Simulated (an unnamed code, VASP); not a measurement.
What r²SCAN cost for LiTi2P3

The system is a crystal of composition LiTi2P3. A relaxation of cell and atoms at the r²SCAN+rVV10 level (6 atoms, 8×8×8 k mesh) took 73 s in the unnamed code, on 2 threads of an AMD EPYC 7R13 (Zen 3).

Starting cell: 6 atoms, space group Immm, edges of 6.186 Å, angles of 147.5°, 133° and 58.3°, 15.39 Å³ per atom. Relaxation of cell and atoms, run with the unnamed code. Settings: plane waves to 500 eV with PAW; an 8×8×8 k mesh; no spin polarisation. r²SCAN+rVV10 took 73 s on 2 threads of an AMD EPYC 7R13 (Zen 3). Result: relaxed volume 15.88 Å³/atom, no gap.

The cell is the same as at the start above. Single point with forces and stress, computed with VASP 6.6.1. Settings: plane waves to 750 eV with PAW (Li_sv, P, Ti_sv); a 6×6×6 k mesh; no spin polarisation; PBEsol. Result: no gap, pressure 0.1 GPa, largest force 0.005 eV/Å.

The r²SCAN+rVV10 run was launched with:
    dft run input.yaml --threads 2 --pin off --max-ram 18432MiB --backend cpu --events-out ev --progress --plain --runs-dir out

Each time is the wall time of a single run on a host shared with other jobs, which makes it rough. The times of the unnamed code are those of a development build of December 2026. Results belong to these settings; their convergence is not shown here.
